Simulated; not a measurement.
# Timings for TiSiH3: PBE, CCSDT(Q) and more

TiSiH3 has 5 atoms, and is taken here with a charge of +1 and with spin multiplicity 3, which need not be its ground state. A run at the CCSDT(Q)/def2-SVP level (64 basis functions) took 4.6 min, on 1 thread of an Arm Neoverse V1. Every run below took under five minutes.

Neighbour distances: Ti–Si 2.63 Å, Si–H 1.50 Å. Single points, run with an electronic-structure code.

| Method | Basis | Energy (hartree) | Correlation energy (hartree) | Wall time | Hardware | Notes |
| --- | --- | --- | --- | --- | --- | --- |
| PBE | def2-SVP (64 functions) | −1139.80892 | – | 48 s | 1 thread, Arm Neoverse V1 | unrestricted |
| revPBE | def2-SVP (64 functions) | −1140.03900 | – | 40 s | 1 thread, Arm Neoverse V1 | unrestricted |
| r²SCAN | def2-SVP (64 functions) | −1140.13956 | – | 1.9 min | 1 thread, Arm Neoverse V1 | unrestricted |
| HF | def2-SVP (64 functions) | −1138.64059 | – | 11 s | 1 thread, Arm Neoverse V1 | unrestricted |
| B3LYP | def2-SVP (64 functions) | −1140.23988 | – | 19 s | 1 thread, Arm Neoverse V1 | unrestricted |
| PBE0 | def2-SVP (64 functions) | −1139.87661 | – | 15 s | 1 thread, Arm Neoverse V1 | unrestricted |
| ωB97M-V | def2-SVP (64 functions) | −1140.11317 | – | 84 s | 1 thread, Arm Neoverse V1 | unrestricted |
| B2PLYP | def2-SVP (64 functions) | −1139.81688 | – | 55 s | 1 thread, Arm Neoverse V1 | 14 frozen orbitals; unrestricted |
| MP2 | def2-SVP (64 functions) | −1138.76611 | −0.12881 | 32 s | 1 thread, Arm Neoverse V1 | 14 frozen orbitals; restricted open-shell |
| RPA@PBE | def2-SVP (64 functions) | −1138.91611 | −0.32143 | 41 s | 1 thread, Arm Neoverse V1 | 14 frozen orbitals; unrestricted |
| SC-NEVPT2(10,10) | def2-SVP (64 functions) | −1138.76754 | – | 98 s | 1 thread, Arm Neoverse V1 | frozen core; restricted open-shell |
| CCSD(T) | def2-SVP (64 functions) | −1138.80587 | −0.16528 | 2.0 min | 1 thread, Arm Neoverse V1 | 14 frozen orbitals; unrestricted |
| CCSD(T) | def2-TZVPP (148 functions) | −1139.05848 | −0.20397 | 42 s | 1 × NVIDIA H100 + 2 threads, AMD EPYC 7R13 (Zen 3) | 14 frozen orbitals; unrestricted; also forces |
| CCSDT(Q) | def2-SVP (64 functions) | −1138.80728 | −0.16670 | 4.6 min | 1 thread, Arm Neoverse V1 | 14 frozen orbitals; unrestricted |

No ratio to PBE/def2-SVP is drawn for the higher levels, because of different hardware or settings or searches for a lower state. CCSDT(Q)/def2-SVP lies 1.41 millihartree below CCSD(T)/def2-SVP.

The CCSDT(Q)/def2-SVP run was launched with `dft run in.yaml --threads 1 --pin off --events-out ev --progress --plain --max-ram 2393MiB`.

Times are wall-clock times, each measured once on a shared host, where other jobs can slow it. Other jobs may have used the GPU too. The program was a development build of December 2026, and later builds may differ in speed. Unless noted, its times include a search for a lower state from other starts. The results hold for the settings shown, and need not be converged.
